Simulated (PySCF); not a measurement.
# C3H4BClF2: results and run times by method

C3H4BClF2 (SMILES BC(CCl)=C(F)F) has 11 atoms, and is taken here as neutral and with spin multiplicity 1. An NMR calculation at the B97-2/pcSseg-1 level (146 basis functions) finished in 13 s in PySCF, on 1 thread of an Arm Neoverse V2.

Neighbour distances include: C–Cl 1.80 Å, C–F 1.30 Å, C–C 1.35 to 1.50 Å, B–C 1.53 Å. NMR calculations, run with PySCF 2.14.0 (with in-house routines). Settings: pcSseg-1 (146 functions); density fitting. Each run used 1 thread of an Arm Neoverse V2.

| Method | Mean C shielding (ppm) | Mean H shielding (ppm) | HOMO–LUMO gap (eV) | Wall time |
| --- | --- | --- | --- | --- |
| BP86 | 69.6 | 25.56 | 3.86 | 15 s |
| KT2 | 77.9 | 25.56 | 3.91 | 16 s |
| B97-2 | 76.7 | 25.81 | 5.74 | 13 s |
| WP04 | 61.5 | 26.43 | 5.13 | 13 s |
| mPW1PW91 | 74.6 | 25.68 | 6.01 | 13 s |

With matching settings and hardware, mPW1PW91 took about as long as BP86.

Each time is the wall time of a single run on a host shared with other jobs, which makes it rough. Results belong to these settings; their convergence is not shown here.
